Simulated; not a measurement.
# Timings for Bi2Cl6: PBE, CCSD(T) and more

Bi2Cl6 has 8 atoms, and is taken here as neutral and with spin multiplicity 1. A run at the CCSD(T)/def2-SVP level (160 basis functions) finished in 73 s, on 4 threads of an Arm Neoverse V1, building on an earlier run. Every run below took under five minutes.

Neighbour distances: Bi–Cl 2.47 to 2.57 Å. No bond of normal length joins BiCl3 and BiCl3, which come within 3.14 Å. Single points, run with an electronic-structure code. Settings: no search from other starts; core potential; started from an earlier run. Hardware for each run: 4 threads of an Arm Neoverse V1.

| Method | Basis | Energy (hartree) | Correlation energy (hartree) | HOMO–LUMO gap (eV) | Dipole (D) | Wall time | Notes |
| --- | --- | --- | --- | --- | --- | --- | --- |
| BLYP-D4 | def2-TZVP (322 functions) | −3190.82248 | – | 3.59 | – | 6.5 s |  |
| PBE-D4 | def2-TZVP (322 functions) | −3189.80639 | – | 3.67 | 3.14 | 8.5 s | also forces |
| r²SCAN-D4 | def2-TZVP (322 functions) | −3190.87291 | – | 4.10 | – | 17 s |  |
| PBE0-D4 | def2-TZVP (322 functions) | −3189.94994 | – | 5.51 | – | 26 s |  |
| ωB97M-V | def2-TZVP (322 functions) | −3190.56411 | – | 9.28 | – | 45 s |  |
| ωB97X-V | def2-TZVP (322 functions) | −3190.36052 | – | 9.52 | – | 38 s |  |
| MP2 | def2-TZVP (322 functions) | −3186.42764 | −1.98888 | – | – | 23 s | 38 frozen orbitals |
| CCSD(T) | def2-SVP (160 functions) | −3184.58488 | −1.11641 | – | – | 73 s | 38 frozen orbitals |

No ratio to PBE-D4/def2-TZVP is drawn for the higher levels, since the runs differ in settings.

The CCSD(T)/def2-SVP run was launched with `dft run in.yaml --threads 4 --pin off --events-out ev --progress --plain --max-ram 4787MiB`.

Times are wall-clock times, each measured once on a shared host, where other jobs can slow it. The program was a development build of December 2026, and later builds may differ in speed. Results belong to these settings; their convergence is not shown here.
